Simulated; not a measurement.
# The cost of calculations on Ta4Si2

Ta4Si2 has 6 atoms, and is taken here as neutral and with spin multiplicity 1. A run at the CCSD(T)/def2-SVP level (164 basis functions) finished in 1.9 min, on 4 threads of an Intel Xeon Platinum 8488C (Sapphire Rapids), building on an earlier run. Every run below took under five minutes.

Neighbour distances: Ta–Ta 2.45 to 4.06 Å, Ta–Si 2.45 to 2.69 Å, Si–Si 2.36 Å. Single points, computed with an electronic-structure code. Settings: no search from other starts; core potential; started from an earlier run. Each run used 4 threads of an Intel Xeon Platinum 8488C (Sapphire Rapids).
- PBE-D4 (def2-TZVP, 234 functions; also forces): 4.0 s; energy −806.85540 hartree, HOMO–LUMO gap 0.45 eV, dipole 3.80 D
- r²SCAN-D4 (def2-TZVP, 234 functions): 7.5 s; energy −807.01563 hartree, HOMO–LUMO gap 0.60 eV
- PBE0-D4 (def2-TZVP, 234 functions): 8.5 s; energy −806.65950 hartree, HOMO–LUMO gap 1.77 eV
- r²SCANh-D4 (def2-TZVP, 234 functions): 9.0 s; energy −806.91034 hartree, HOMO–LUMO gap 1.10 eV
- ωB97M-V (def2-TZVP, 234 functions): 58 s; energy −806.46189 hartree, HOMO–LUMO gap 5.07 eV
- CCSD(T) (def2-SVP, 164 functions; 10 frozen orbitals): 1.9 min; energy −804.35512 hartree, correlation energy −1.57547 hartree

No ratio to PBE-D4/def2-TZVP is drawn for the higher levels, since the runs differ in settings. The T1 diagnostic reaches 0.061, so coupled cluster is less dependable here than usual.

The CCSD(T)/def2-SVP run was launched with `dft run in.yaml --threads 4 --pin off --events-out ev --progress --plain --max-ram 4787MiB`.

Each time is the wall time of a single run on a shared host, where other jobs can slow it. The program was a development build of December 2026, and later builds may differ in speed. Results belong to these settings; their convergence is not shown here.
